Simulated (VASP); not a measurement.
# Zr3GeTe4 at 2 levels of theory: results, times and hardware

The system is a crystal of composition Zr3GeTe4. A run at the r²SCAN level (8 atoms, 12×12×2 k mesh) took 25 min in VASP, with 1 MPI rank on an AMD EPYC (Zen 5).

Cell: 8 atoms, space group P-3m1, edges of 3.807, 3.807 and 15.915 Å, angles of 90°, 90° and 120°, 24.97 Å³ per atom. Single points with forces and stress, run with VASP 6.6.1. Settings: a 12×12×2 k mesh; no spin polarisation.
- PBE (plane waves to 520 eV with PAW (Ge_d, Te, Zr_sv)): 4.2 min with 1 MPI rank on an Intel Xeon 6975P-C (Granite Rapids); no gap, pressure 0.0 GPa, largest force 0.003 eV/Å
- r²SCAN (plane waves to 550 eV with PAW (Ge_d, Te, Zr_sv)): 25 min with 1 MPI rank on an AMD EPYC (Zen 5); no gap, pressure −0.3 GPa, largest force 0.020 eV/Å

No cost ratio is given, since the runs differ in hardware and settings. The time of r²SCAN includes a first step with PBE, which took 5.4 min.

Each step of the r²SCAN run was launched with `mpirun -np 1 vasp_std > vasp.out`.

Each time is the wall time of a single run on a shared host, where other jobs can slow it. Results belong to these settings; their convergence is not shown here.
